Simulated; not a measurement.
# What r²SCAN and CCSD(T) cost for C2H7BGe

C2H7BGe (SMILES BC=[CH][GeH3]) has 11 atoms, and is taken here as neutral and with spin multiplicity 1. A run at the CCSD(T)/def2-SVP level (109 basis functions) took 18 s, on 2 threads of an AMD EPYC 7R43 (Zen 3). Every run below took under a minute.

Neighbour distances include: Ge–C 1.96 Å, C–C 1.35 Å, B–C 1.54 Å, Ge–H 1.54 Å. Single points, computed with an electronic-structure code. Hardware for each run: 2 threads of an AMD EPYC 7R43 (Zen 3).
- MP2 (def2-TZVPP, 239 functions; 12 frozen orbitals): 11 s; energy −2180.53771 hartree, correlation energy −0.68579 hartree
- CCSD(T) (def2-SVP, 109 functions; 12 frozen orbitals): 18 s; energy −2180.12384 hartree, correlation energy −0.64956 hartree

No ratio is drawn from the two times, since the runs differ in settings.

Another geometry was used too. Neighbour distances include: Ge–C 1.95 Å, C–C 1.34 Å, B–C 1.54 Å, Ge–H 1.49 to 1.50 Å. Single point, run with an electronic-structure code. Settings: def2-SVP (109 functions); no search from other starts. r²SCAN-D4 took 2.6 s on 2 threads of an AMD EPYC 7R43 (Zen 3). Result: energy −2181.79429 hartree, HOMO–LUMO gap 4.49 eV.

The CCSD(T)/def2-SVP run was launched with `dft run input.yaml --threads 2 --pin off --max-ram 5220MiB --events-out events.jsonl --progress --plain --runs-dir runs`.

Times are wall-clock times, each measured once on a host shared with other jobs, which makes it rough. The times of the program are those of a development build of December 2026. Unless noted, its times include a search for a lower state from other starts. Results belong to these settings; their convergence is not shown here.
